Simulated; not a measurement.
What PBE and r²SCAN cost for HfS3

The system is a crystal of composition HfS3. A relaxation of cell and atoms at the r²SCAN level (4 atoms, 6×6×6 k mesh) finished in 2.7 min, on 1 thread of an Arm Neoverse V1. Every run below took under five minutes.

Starting cell: 4 atoms, space group I4/mmm, edges of 5.585 Å, angles of 135.6°, 135.6° and 64.7°, 21.06 Å³ per atom. Relaxations of cell and atoms, computed with an electronic-structure code. Settings: a 6×6×6 k mesh; no spin polarisation.

Method  Basis        Relaxed volume (Å³/atom)  Gap (eV)  Wall time  Hardware
PBE     PAW, 420 eV  16.55                     none      12 s       1 thread, Intel Xeon 6975P-C (Granite Rapids)
r²SCAN  PAW, 500 eV  17.69                     none      2.7 min    1 thread, Arm Neoverse V1

No cost ratio is given, since the runs differ in hardware and settings.

The r²SCAN run was launched with:
    dft run input.yaml --threads 1 --pin off --max-ram 3072MiB --backend cpu --events-out ev --progress --plain --runs-dir out

Times are wall-clock times, each measured once on a shared host, where other jobs can slow it. The program was a development build of December 2026, and later builds may differ in speed. The results hold for the settings shown, and need not be converged.
